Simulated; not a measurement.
# C3H9Sb at 3 levels of theory: results, times and hardware

C3H9Sb has 13 atoms, and is taken here with a charge of +1 and with spin multiplicity 2. A run at the PBE0-D4/def2-TZVP level (197 basis functions) took 11 s, on 4 threads of an Intel Xeon at 2.5 GHz, building on an earlier run. Every run below took under a minute.

Neighbour distances: C–Sb 2.22 Å, C–C 1.52 Å, Sb–H 1.72 Å, C–H 1.10 to 1.11 Å. Single points, run with an electronic-structure code. Settings: def2-TZVP (197 functions); unrestricted; no search from other starts; core potential; started from an earlier run. Each one ran with 4 threads of an Intel Xeon at 2.5 GHz.

| Method | Energy (hartree) | Wall time |
| --- | --- | --- |
| PBE-D4 | −359.52045 | 6.5 s |
| r²SCAN-D4 | −359.70931 | 11 s |
| PBE0-D4 | −359.55156 | 11 s |

No ratio to PBE-D4 is drawn for r²SCAN-D4 or PBE0-D4, because of a start from an earlier run.

The PBE0-D4 run was launched with `dft run in.yaml --threads 4 --pin off --events-out ev --progress --plain --max-ram 3916MiB`.

Each time is the wall time of a single run on a shared host, where other jobs can slow it. The program was a development build of December 2026, and later builds may differ in speed. Results belong to these settings; their convergence is not shown here.
